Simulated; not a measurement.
# The cost of calculations on InGeSiH4

InGeSiH4 (SMILES [SiH2+][GeH2][In]) has 7 atoms, and is taken here with a charge of +1 and with spin multiplicity 3, which need not be its ground state. A run at the r²SCAN-D4/def2-SVP level (96 basis functions) finished in 3.0 s, on 2 threads of an Intel Xeon Platinum 8488C (Sapphire Rapids). Every run below took under ten seconds.

Neighbour distances: In–Ge 3.00 Å, Ge–Si 2.51 Å, Ge–H 1.67 to 1.68 Å, Si–H 1.47 Å. Single points, computed with an electronic-structure code. Settings: unrestricted. Each run used 2 threads of an Intel Xeon Platinum 8488C (Sapphire Rapids).

| Method | Basis | Energy (hartree) | Wall time | Notes |
| --- | --- | --- | --- | --- |
| r²SCAN-D4 | def2-SVP (96 functions) | −2558.38744 | 3.0 s | no search from other starts; core potential |
| HF | STO-3G (58 functions) | −8022.28500 | 4.8 s |  |

No cost ratio is given, since the runs differ in settings.

The r²SCAN-D4/def2-SVP run was launched with `dft run input.yaml --threads 2 --pin off --max-ram 4350MiB --events-out events.jsonl --progress --plain --runs-dir runs`.

Each time is the wall time of a single run on a shared host, where other jobs can slow it. The program was a development build of December 2026, and later builds may differ in speed. Unless noted, its times include a search for a lower state from other starts. The results hold for the settings shown, and need not be converged.
